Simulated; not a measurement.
The cost of calculations on EuCuGa

The system is a periodic cell of composition EuCuGa. A run at the r²SCAN level (24 atoms, 3×3×3 k mesh) finished in 73 s, on 8 threads of an AMD EPYC 9R45 (Zen 5). Every run below took under five minutes.

Cell: 24 atoms, space group C2/m, edges of 8.655, 8.655 and 8.664 Å, angles of 103°, 108° and 117.7°, 20.47 Å³ per atom. Single point with forces, stress and populations, computed with an electronic-structure code. Settings: plane waves to 500 eV with PAW; a 3×3×3 k mesh; spin-polarised. r²SCAN took 73 s on 8 threads of an AMD EPYC 9R45 (Zen 5). Result: no gap, pressure 0.0 GPa, largest force 0.022 eV/Å, net moment 56.84 μB.

Another cell: 24 atoms, space group C2/m, edges of 8.671, 8.671 and 8.766 Å, angles of 103.1°, 107.8° and 117.5°, 20.88 Å³ per atom. Single point with forces, stress and populations, run with an electronic-structure code. Settings: plane waves to 420 eV with PAW; a 3×3×3 k mesh; spin-polarised. PBE took 98 s on 8 threads of an Arm Neoverse V2. Result: no gap, pressure 0.0 GPa, largest force 0.024 eV/Å, net moment 56.07 μB.

The r²SCAN run was launched with:
    dft run input.yaml --threads 8 --pin off --max-ram 14336MiB --backend cpu --events-out ev --progress --plain --runs-dir out

Each time is the wall time of a single run on a host shared with other jobs, which makes it rough. The program was a development build of December 2026, and later builds may differ in speed. Some runs may not have reached the lowest state. Results belong to these settings; their convergence is not shown here.
